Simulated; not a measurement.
# Si47C48H at 3 levels of theory: results, times and hardware

The system is a supercell of composition Si47C48H with a charge of −2 per cell. A run at the HSE06 level (96 atoms, 1×1×1 shifted k mesh) needed 57 s, on one NVIDIA H100 GPU and 4 threads of an AMD EPYC 7R13 (Zen 3), building on an earlier run.

Cell: 96 atoms, edges of 10.718, 10.718 and 10.129 Å, angles of 90°, 90° and 120°, 10.50 Å³ per atom. Single points with forces, run with an electronic-structure code. Settings: a 1×1×1 shifted k mesh; spin-polarised; total moment held. Each run used one NVIDIA H100 GPU and 4 threads of an AMD EPYC 7R13 (Zen 3).
- PBE (plane waves to 420 eV with PAW (an earlier set); started from an earlier run): 4.9 s; gap 0.12 eV, largest force 0.028 eV/Å, net moment 1.00 μB
- r²SCAN (plane waves to 500 eV with PAW (an earlier set)): 7.5 s; gap 0.31 eV, largest force 0.255 eV/Å, net moment 1.00 μB
- HSE06 (plane waves to 420 eV with PAW (an earlier set); started from an earlier run; also populations, field gradients and analysis of states): 57 s; largest force 0.380 eV/Å

No ratio to PBE is drawn for r²SCAN or HSE06, since the runs differ in settings. At one k point in this cell, the results of HSE06 may be off.

Each time is the wall time of a single run on a host shared with other jobs, which makes it rough. Other jobs may have used the GPU too. The program was a development build of December 2026, and later builds may differ in speed. With spin, its times can include a search for a lower state. Gaps lie between the cell's highest filled and lowest empty level on the k mesh. The results hold for the settings shown, and need not be converged.
